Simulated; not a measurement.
# What HF and r²SCAN cost for Al2H2Cl2F2

Al2H2Cl2F2 has 8 atoms, and is taken here as neutral and with spin multiplicity 1. A run at the r²SCAN-D4/def2-SVP level (110 basis functions) finished in 1.9 s, on 2 threads of an Arm Neoverse V2.

Neighbour distances: Al–Cl 2.19 Å, Al–Al 2.91 Å, Al–F 1.64 Å, Al–H 1.52 Å. Single points, run with an electronic-structure code. Each one ran with 2 threads of an Arm Neoverse V2.

| Method | Basis | Energy (hartree) | HOMO–LUMO gap (eV) | Wall time | Notes |
| --- | --- | --- | --- | --- | --- |
| r²SCAN-D4 | def2-SVP (110 functions) | −1605.66499 | 7.96 | 1.9 s | no search from other starts |
| HF | STO-3G (48 functions) | −1584.75452 | – | 0.20 s |  |

No ratio is drawn from the two times, since the runs differ in settings.

The r²SCAN-D4/def2-SVP run was launched with `dft run input.yaml --threads 2 --pin off --max-ram 5220MiB --events-out events.jsonl --progress --plain --runs-dir runs`.

Each time is the wall time of a single run on a host shared with other jobs, which makes it rough. The times of the program are those of a development build of December 2026. Unless noted, its times include a search for a lower state from other starts. Results belong to these settings; their convergence is not shown here.
